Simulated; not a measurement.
# How long does r²SCAN take for C4H4F4?

C4H4F4 (SMILES FC=CC(F)C(F)F) has 12 atoms, and is taken here as neutral and with spin multiplicity 1. A run at the r²SCAN-D4/def2-SVP level (132 basis functions) finished in 1.8 s, on 4 threads of an Arm Neoverse V1. Every run below took under ten seconds.

Neighbour distances: C–F 1.33 to 1.38 Å, C–C 1.32 to 1.54 Å, C–H 1.08 to 1.10 Å. Single points, run with an electronic-structure code. Hardware for each run: 4 threads of an Arm Neoverse V1.

| Method | Basis | Energy (hartree) | Wall time | Notes |
| --- | --- | --- | --- | --- |
| r²SCAN-D4 | def2-SVP (132 functions) | −553.48117 | 1.8 s | no search from other starts |
| HF | STO-3G (44 functions) | −544.04774 | 0.16 s |  |

No cost ratio is given, since the runs differ in settings.

The r²SCAN-D4/def2-SVP run was launched with `dft run input.yaml --threads 4 --pin off --max-ram 7830MiB --events-out events.jsonl --progress --plain --runs-dir runs`.

Each time is the wall time of a single run on a host shared with other jobs, which makes it rough. The program was a development build of December 2026, and later builds may differ in speed. Unless noted, its times include a search for a lower state from other starts. The results hold for the settings shown, and need not be converged.
